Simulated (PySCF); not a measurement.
# What WP04 and PBE0 cost for C6H7F3

C6H7F3 (SMILES CC(C)C#CC(F)(F)F) has 16 atoms, and is taken here as neutral and with spin multiplicity 1. An NMR calculation at the PBE0/pcSseg-1 level (188 basis functions) needed 28 s in PySCF, on 1 thread of an Arm Neoverse V2.

Neighbour distances: C–F 1.33 Å, C–C 1.21 to 1.53 Å, C–H 1.10 to 1.11 Å. NMR calculations, run with PySCF 2.14.0 (with in-house routines). Settings: pcSseg-1 (188 functions); density fitting. Each one ran with 1 thread of an Arm Neoverse V2.

| Method | Mean C shielding (ppm) | Mean H shielding (ppm) | HOMO–LUMO gap (eV) | Wall time | Notes |
| --- | --- | --- | --- | --- | --- |
| PBE0 | 124.2 | 29.87 | 8.58 | 28 s | also field gradients |
| WP04 | 112.9 | 30.17 | 7.53 | 26 s |  |

No ratio is drawn from the two times, since the runs differ in settings.

Times are wall-clock times, each measured once on a host shared with other jobs, which makes it rough. Results belong to these settings; their convergence is not shown here.
